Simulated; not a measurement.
# Timings for C4HClN2O: HF and r²SCAN

C4HClN2O (SMILES N#Cc1cc(Cl)no1) has 9 atoms, and is taken here as neutral and with spin multiplicity 1. A run at the r²SCAN-D4/def2-SVP level (121 basis functions) needed 2.4 s, on 2 threads of an Arm Neoverse V2.

Neighbour distances include: C–Cl 1.69 Å, N–O 1.34 Å, C–O 1.35 Å, C–N 1.14 to 1.31 Å. Single points, run with an electronic-structure code. Hardware for each run: 2 threads of an Arm Neoverse V2.

| Method | Basis | Energy (hartree) | Wall time | Notes |
| --- | --- | --- | --- | --- |
| r²SCAN-D4 | def2-SVP (121 functions) | −797.25629 | 2.4 s | no search from other starts |
| HF | STO-3G (45 functions) | −786.02289 | 0.22 s |  |

No ratio is drawn from the two times, since the runs differ in settings.

The r²SCAN-D4/def2-SVP run was launched with `dft run input.yaml --threads 2 --pin off --max-ram 4350MiB --events-out events.jsonl --progress --plain --runs-dir runs`.

Times are wall-clock times, each measured once on a host shared with other jobs, which makes it rough. The times of the program are those of a development build of December 2026. Unless noted, its times include a search for a lower state from other starts. The results hold for the settings shown, and need not be converged.
